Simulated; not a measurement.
# Timings for C2H2SSi: PBE, CCSD(T) and more

C2H2SSi has 6 atoms, and is taken here as neutral and with spin multiplicity 1. A run at the CCSD(T)/def2-TZVPP level (174 basis functions) took 31 s, on 2 threads of an Arm Neoverse V1. Every run below took under a minute.

Neighbour distances: C–S 1.61 to 1.62 Å, Si–C 1.66 Å, C–H 1.08 Å. Single points, computed with an electronic-structure code. Settings: def2-TZVPP (174 functions). Each one ran with 2 threads of an Arm Neoverse V1.
- PBE-D4: 1.8 s; energy −764.60894 hartree
- r²SCAN-D4: 4.2 s; energy −764.91430 hartree
- B3LYP-D4: 2.8 s; energy −765.06069 hartree
- PBE0-D4: 2.7 s; energy −764.65725 hartree, HOMO–LUMO gap 3.54 eV
- ωB97M-V: 8.5 s; energy −764.93535 hartree
- CCSD(T) (12 frozen orbitals): 31 s; energy −763.91590 hartree, correlation energy −0.66680 hartree

On like hardware and at like settings, r²SCAN-D4 took about 2.3 times as long as PBE-D4, ωB97M-V about 4.7 times and CCSD(T) about 17 times.

The CCSD(T) run was launched with `dft run in.yaml --threads 2 --pin off --events-out ev --progress --plain --max-ram 4352MiB`.

Each time is the wall time of a single run on a shared host, where other jobs can slow it. The program was a development build of December 2026, and later builds may differ in speed. Unless noted, its times include a search for a lower state from other starts. The results hold for the settings shown, and need not be converged.
